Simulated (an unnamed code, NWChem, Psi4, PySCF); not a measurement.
# The cost of calculations on CH4N2O

CH4N2O has 8 atoms, and is taken here with a charge of +1 and with spin multiplicity 2. A run at the CCSD(T)/def2-TZVPP level (180 basis functions) finished in 2.4 min in the unnamed code, on 4 threads of an Arm Neoverse V1.

Neighbour distances: C–O 1.21 Å, C–N 1.38 Å, N–H 1.01 Å. Single points, computed with the unnamed code. Settings: def2-TZVPP (180 functions); unrestricted.

| Method | Energy (hartree) | Correlation energy (hartree) | Wall time | Hardware | Notes |
| --- | --- | --- | --- | --- | --- |
| PBE-D4 | −224.76282 | – | 6.5 s | 4 threads, Arm Neoverse V1 |  |
| r²SCAN-D4 | −224.89510 | – | 9.5 s | 4 threads, Arm Neoverse V1 |  |
| B3LYP-D4 | −225.01414 | – | 7.0 s | 4 threads, Arm Neoverse V1 |  |
| PBE0-D4 | −224.76011 | – | 6.5 s | 4 threads, Arm Neoverse V1 |  |
| ωB97M-V | −224.92510 | – | 22 s | 4 threads, Arm Neoverse V1 |  |
| B2PLYP | −224.83404 | – | 8.5 s | 4 threads, Arm Neoverse V1 | 4 frozen orbitals |
| MP2 | −224.51114 | −0.73786 | 11 s | 2 threads, Arm Neoverse V1 | 4 frozen orbitals |
| CCSD(T) | −224.57419 | −0.80091 | 2.4 min | 4 threads, Arm Neoverse V1 | 4 frozen orbitals |

No ratio to PBE-D4 is drawn for the higher levels, because of different hardware or settings or searches for a lower state. MP2 gives 92 % of the correlation energy of CCSD(T).

Neighbour distances: C–O 1.21 Å, C–N 1.38 Å, N–H 1.01 Å. Single points, computed with Psi4 1.11. Settings: def2-SVPD (115 functions); unrestricted.

| Method | Energy (hartree) | Correlation energy (hartree) | Notes |
| --- | --- | --- | --- |
| revPBE | −224.70740 | – |  |
| r²SCAN | −224.64225 | – | also forces |
| HF | −223.47272 | – | also forces |
| CAM-B3LYP | −224.64150 | – |  |
| DSD-PBEP86 | −224.30233 | – | 4 frozen orbitals; density fitting for correlation |
| MP2 | −224.11654 | −0.64382 | 4 frozen orbitals |
| MP3 | −224.13331 | −0.66059 | 4 frozen orbitals |

No ratio to revPBE is drawn for the higher levels, since the runs differ in hardware or settings. ⟨S²⟩ of the unrestricted determinant reaches 0.94, against 0.75 for a pure spin state.

The geometry is the same as just above. Single points, computed with PySCF 2.14.0. Settings: def2-SVPD (115 functions); unrestricted. Each one ran with 1 thread of an Arm Neoverse V2.

| Method | Energy (hartree) | Notes |
| --- | --- | --- |
| r²SCAN | −224.64225 |  |
| M06-2X | −224.62687 |  |
| B2PLYP | −224.53006 | 4 frozen orbitals |

The geometry is the same as just above. Single points, run with NWChem 7.3.0. Settings: def2-SVPD (115 functions); unrestricted. Each run used 1 thread of an AMD EPYC 9B14 (Zen 4).

| Method | Energy (hartree) | Correlation energy (hartree) | Notes |
| --- | --- | --- | --- |
| PBE | −224.51549 | – |  |
| r²SCAN | −224.64225 | – |  |
| PBE0 | −224.49268 | – |  |
| MP2 | −224.13366 | −0.61563 | 4 frozen orbitals |

The CCSD(T)/def2-TZVPP run was launched with `dft run in.yaml --threads 4 --pin off --events-out ev --progress --plain --max-ram 10444MiB`.

Each time is the wall time of a single run on a shared host, where other jobs can slow it. The times of the unnamed code are those of a development build of December 2026. Unless noted, its times include a search for a lower state from other starts. The results hold for the settings shown, and need not be converged.
